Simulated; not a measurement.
# C2S2: results and run times by method

C2S2 (SMILES S=C=C=S) has 4 atoms, and is taken here as neutral and with spin multiplicity 1. A run at the CCSD(T)/def2-TZVPP level (146 basis functions) took 3.3 s, on 2 threads of an AMD EPYC 9R45 (Zen 5). Every run below took under ten seconds.

Neighbour distances: C–S 1.57 Å, C–C 1.28 Å. Single points, run with an electronic-structure code. Each one ran with 2 threads of an AMD EPYC 9R45 (Zen 5).

| Method | Basis | Energy (hartree) | Correlation energy (hartree) | HOMO–LUMO gap (eV) | Wall time | Notes |
| --- | --- | --- | --- | --- | --- | --- |
| PBE0 | def2-TZVPD (166 functions) | −872.18245 | – | 1.34 | 1.6 s | also forces |
| CCSD(T) | def2-TZVPP (146 functions) | −871.43779 | −0.69782 | – | 3.3 s | 12 frozen orbitals |

No cost ratio is given, since the runs differ in settings.

Another geometry was used too. Neighbour distances: C–S 1.59 Å, C–C 1.25 Å. Single point, run with an electronic-structure code. Settings: def2-SVP (64 functions); no search from other starts. r²SCAN-D4 took 2.5 s on 2 threads of an AMD EPYC 9R45 (Zen 5). Result: energy −872.09974 hartree.

The CCSD(T)/def2-TZVPP run was launched with `dft run input.yaml --threads 2 --pin off --max-ram 4350MiB --events-out events.jsonl --progress --plain --runs-dir runs`.

Times are wall-clock times, each measured once on a host shared with other jobs, which makes it rough. The program was a development build of December 2026, and later builds may differ in speed. Unless noted, its times include a search for a lower state from other starts. The results hold for the settings shown, and need not be converged.
